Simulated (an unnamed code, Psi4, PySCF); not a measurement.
# Timings for ZrNH2Cl3: PBE, CCSD(T) and more

ZrNH2Cl3 (SMILES [NH2][Zr]([Cl])([Cl])[Cl]) has 7 atoms, and is taken here as neutral and with spin multiplicity 1. A run at the CCSD(T)/def2-TZVPP level (241 basis functions) finished in 5.3 min in the unnamed code, on 4 threads of an Intel Xeon at 2.5 GHz.

Neighbour distances: Zr–Cl 2.34 Å, Zr–N 1.99 Å, N–H 1.01 Å. Single points, computed with the unnamed code. Settings: core potential. Each run used 4 threads of an Intel Xeon at 2.5 GHz.

| Method | Basis | Energy (hartree) | Correlation energy (hartree) | HOMO–LUMO gap (eV) | Dipole (D) | Wall time | Notes |
| --- | --- | --- | --- | --- | --- | --- | --- |
| LDA | def2-TZVPP (241 functions) | −1478.95416 | – | 3.99 | – | 8.5 s |  |
| revPBE-D4 | def2-TZVPP (241 functions) | −1483.75910 | – | 4.05 | – | 11 s |  |
| B97M-V | def2-TZVPP (241 functions) | −1483.62467 | – | 4.61 | – | 27 s |  |
| r²SCAN-D4 | def2-TZVPP (241 functions) | −1483.88554 | – | 4.50 | 2.87 | 17 s | also forces |
| HSE06-D4 | def2-TZVPP (241 functions) | −1483.42348 | – | 5.47 | – | 18 s |  |
| PBE0-D4 | def2-TZVPP (241 functions) | −1483.45061 | – | 6.25 | – | 17 s |  |
| ωB97X-V | def2-TZVPP (241 functions) | −1483.71727 | – | 10.86 | – | 26 s |  |
| PBE-QIDH | def2-TZVPP (241 functions) | −1483.13037 | – | – | – | 21 s | 16 frozen orbitals |
| MP2 | def2-QZVPP (408 functions) | −1482.31116 | −1.25225 | – | – | 53 s | 16 frozen orbitals |
| RPA@PBE | def2-TZVPP (241 functions) | −1482.71204 | −1.77576 | – | – | 18 s | 16 frozen orbitals |
| CCSD(T) | def2-TZVPP (241 functions) | −1482.23799 | −1.22426 | – | – | 5.3 min | 16 frozen orbitals |

At the same numerical settings on the same kind of machine, PBE-QIDH/def2-TZVPP took about 0.79 times as long as B97M-V/def2-TZVPP, RPA@PBE/def2-TZVPP about 0.66 times and CCSD(T)/def2-TZVPP about 12 times. A ratio under one can come from fewer iterations or a quieter host. No ratio to B97M-V/def2-TZVPP is drawn for HSE06-D4/def2-TZVPP, PBE0-D4/def2-TZVPP or MP2/def2-QZVPP, because of different settings or possibly different loads on the hosts.

Another geometry was used too. Neighbour distances: Zr–Cl 2.27 Å, Zr–N 1.98 Å, N–H 1.02 to 1.03 Å. Single points, run with PySCF 2.14.0. Settings: def2-SVP (109 functions); core potential. Each run used 1 thread of an Arm Neoverse V2.

| Method | Energy (hartree) | Correlation energy (hartree) | HOMO–LUMO gap (eV) | Dipole (D) | Notes |
| --- | --- | --- | --- | --- | --- |
| PBE | −1482.79205 | – | 4.26 | 3.60 | also forces |
| HF | −1480.44883 | – | 13.28 | 4.05 | also forces |
| PBE0 | −1482.88366 | – | 6.52 | 3.79 | also forces |
| CCSD(T) | −1481.32840 | −0.87958 | – | – | 16 frozen orbitals |

Neighbour distances: Zr–Cl 2.34 Å, Zr–N 1.99 Å, N–H 1.01 Å. Single points, run with Psi4 1.11. Settings: density fitting; core potential.

| Method | Basis | Energy (hartree) | Correlation energy (hartree) | HOMO–LUMO gap (eV) | Dipole (D) | Notes |
| --- | --- | --- | --- | --- | --- | --- |
| PBE-D4 | def2-TZVPP (241 functions) | −1483.36650 | – | 4.04 | 2.82 |  |
| r²SCAN-D4 | def2-TZVPP (241 functions) | −1483.88542 | – | 4.51 | 2.88 |  |
| ωB97M-V | def2-TZVPP (241 functions) | −1483.80124 | – | 10.69 | 2.83 |  |
| MP2 | def2-QZVPP (408 functions) | −1482.31077 | −1.25197 | – | – | 16 frozen orbitals; density fitting for correlation |

No ratio to PBE-D4/def2-TZVPP is drawn for r²SCAN-D4/def2-TZVPP, ωB97M-V/def2-TZVPP or MP2/def2-QZVPP, since the runs differ in hardware or settings.

The CCSD(T)/def2-TZVPP run was launched with `dft run in.yaml --threads 4 --pin off --events-out ev --progress --plain --max-ram 10444MiB`.

Times are wall-clock times, each measured once on a host shared with other jobs, which makes it rough. The unnamed code was a development build of December 2026, and later builds may differ in speed. Unless noted, its times include a search for a lower state from other starts. The results hold for the settings shown, and need not be converged.
